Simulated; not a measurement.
# What r²SCAN and CCSD(T) cost for C5H7ClSi

C5H7ClSi (SMILES [SiH3]C1=C(Cl)CC=C1) has 14 atoms, and is taken here as neutral and with spin multiplicity 1. A run at the CCSD(T)/def2-SVP level (141 basis functions) took 89 s, on 2 threads of an AMD EPYC (Zen 3).

Neighbour distances include: C–Cl 1.73 Å, Si–C 1.88 Å, C–C 1.35 to 1.50 Å, Si–H 1.49 Å. Single points, run with an electronic-structure code. Each one ran with 2 threads of an AMD EPYC (Zen 3).

| Method | Basis | Energy (hartree) | Correlation energy (hartree) | Wall time | Notes |
| --- | --- | --- | --- | --- | --- |
| MP2 | def2-TZVPP (337 functions) | −943.01223 | −1.11360 | 60 s | 15 frozen orbitals |
| CCSD(T) | def2-SVP (141 functions) | −942.42526 | −0.99734 | 89 s | 15 frozen orbitals |

No cost ratio is given, since the runs differ in settings.

Another geometry was used too. Neighbour distances include: C–Cl 1.71 Å, Si–C 1.88 Å, C–C 1.34 to 1.49 Å, Si–H 1.46 Å. Single point, run with an electronic-structure code. Settings: def2-SVP (141 functions); no search from other starts. r²SCAN-D4 took 10 s on 2 threads of an AMD EPYC (Zen 3). Result: energy −943.84866 hartree, HOMO–LUMO gap 3.68 eV.

The CCSD(T)/def2-SVP run was launched with `dft run input.yaml --threads 2 --pin off --max-ram 5220MiB --events-out events.jsonl --progress --plain --runs-dir runs`.

Each time is the wall time of a single run on a host shared with other jobs, which makes it rough. The program was a development build of December 2026, and later builds may differ in speed. Unless noted, its times include a search for a lower state from other starts. The results hold for the settings shown, and need not be converged.
